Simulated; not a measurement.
# BSi2ClF: results and run times by method

BSi2ClF (SMILES FB([Si])[Si]Cl) has 5 atoms, and is taken here as neutral and with spin multiplicity 2. A run at the r²SCAN-D4/def2-SVP level (82 basis functions) finished in 6.0 s, on 1 thread of an Intel Xeon Platinum 8488C (Sapphire Rapids).

Neighbour distances: Si–Cl 2.17 Å, B–Si 1.90 Å, B–F 1.38 Å. Single points, computed with an electronic-structure code. Settings: unrestricted. Hardware for each run: 1 thread of an Intel Xeon Platinum 8488C (Sapphire Rapids).

| Method | Basis | Energy (hartree) | Wall time | Notes |
| --- | --- | --- | --- | --- |
| r²SCAN-D4 | def2-SVP (82 functions) | −1163.26885 | 6.0 s | no search from other starts |
| HF | STO-3G (37 functions) | −1148.14659 | 3.3 s |  |

No cost ratio is given, since the runs differ in settings. ⟨S²⟩ of the unrestricted determinant reaches 1.31, against 0.75 for a pure spin state.

The r²SCAN-D4/def2-SVP run was launched with `dft run input.yaml --threads 1 --pin off --max-ram 2610MiB --events-out events.jsonl --progress --plain --runs-dir runs`.

Times are wall-clock times, each measured once on a shared host, where other jobs can slow it. The program was a development build of December 2026, and later builds may differ in speed. Unless noted, its times include a search for a lower state from other starts. Results belong to these settings; their convergence is not shown here.
